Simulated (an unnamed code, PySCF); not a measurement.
# What CCSD(T) cost for C3H2Cl2O2

C3H2Cl2O2 (SMILES O=C(O)C(Cl)=CCl) has 9 atoms, and is taken here as neutral and with spin multiplicity 1. A run at the CCSD(T)/def2-SVP level (116 basis functions) finished in 19 s in the unnamed code, on 2 threads of an Intel Xeon at 2.7 GHz.

Neighbour distances include: C–Cl 1.69 to 1.72 Å, C–O 1.20 to 1.34 Å, C–C 1.34 to 1.48 Å, O–H 0.97 Å. NMR calculations, run with PySCF 2.14.0 (with in-house routines). Settings: density fitting. Each run used 1 thread of an Arm Neoverse V1.
- BP86 (pcSseg-1, 143 functions; continuum solvent, benzene; also field gradients and a triplet excitation): mean C shielding 33.5 ppm, mean H shielding 24.49 ppm, HOMO–LUMO gap 3.81 eV
- PBE0 (def2-TZVP, 241 functions): mean C shielding 38.2 ppm, mean H shielding 24.87 ppm, HOMO–LUMO gap 5.76 eV

Another geometry was used too. Neighbour distances include: C–Cl 1.70 to 1.71 Å, C–O 1.20 to 1.33 Å, C–C 1.34 to 1.49 Å, O–H 0.97 Å. Single points, run with the unnamed code. Each run used 2 threads of an Intel Xeon at 2.7 GHz.
- MP2 (def2-TZVPP, 267 functions; 15 frozen orbitals): 12 s; energy −1184.92165 hartree, correlation energy −1.30797 hartree
- CCSD(T) (def2-SVP, 116 functions; 15 frozen orbitals): 19 s; energy −1184.07207 hartree, correlation energy −1.09091 hartree

No ratio is drawn from the two times, since the runs differ in settings.

Another geometry was used too. Neighbour distances include: C–Cl 1.69 to 1.72 Å, C–O 1.20 to 1.33 Å, C–C 1.34 to 1.48 Å, O–H 0.97 Å. Single point, computed with the unnamed code. Settings: def2-SVP (116 functions); no search from other starts. r²SCAN-D4 took 1.9 s on 2 threads of an Intel Xeon at 2.7 GHz. Result: energy −1185.68115 hartree.

The CCSD(T)/def2-SVP run was launched with `dft run input.yaml --threads 2 --pin off --max-ram 4350MiB --events-out events.jsonl --progress --plain --runs-dir runs`.

Each time is the wall time of a single run on a shared host, where other jobs can slow it. The times of the unnamed code are those of a development build of December 2026. Unless noted, its times include a search for a lower state from other starts. The results hold for the settings shown, and need not be converged.
